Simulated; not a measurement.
# The cost of calculations on CH6AlFOSn

CH6AlFOSn has 11 atoms, and is taken here as neutral and with spin multiplicity 3, which need not be its ground state. A run at the PBE0/def2-SVPD level (170 basis functions) took 13 s, on 2 threads of an AMD EPYC 7R43 (Zen 3). Every run below took under a minute.

Neighbour distances include: Al–Sn 2.99 Å, Sn–O 2.25 Å, Al–F 1.68 Å, Al–O 1.82 Å. Single point, run with an electronic-structure code. Settings: def2-SVPD (170 functions); unrestricted; core potential. PBE0 took 13 s on 2 threads of an AMD EPYC 7R43 (Zen 3). Result: energy −672.98174 hartree.

Another geometry was used too. Neighbour distances include: Al–Sn 3.10 Å, Sn–O 2.36 Å, Al–F 1.66 Å, Al–O 1.76 Å. Single point, computed with an electronic-structure code. Settings: def2-SVP (116 functions); unrestricted; no search from other starts; core potential. r²SCAN-D4 took 5.1 s on 2 threads of an AMD EPYC 7R43 (Zen 3). Result: energy −673.25066 hartree.

The PBE0/def2-SVPD run was launched with `dft run input.yaml --threads 2 --pin off --max-ram 4350MiB --events-out events.jsonl --progress --plain --runs-dir runs`.

Times are wall-clock times, each measured once on a shared host, where other jobs can slow it. The program was a development build of December 2026, and later builds may differ in speed. Unless noted, its times include a search for a lower state from other starts. Results belong to these settings; their convergence is not shown here.
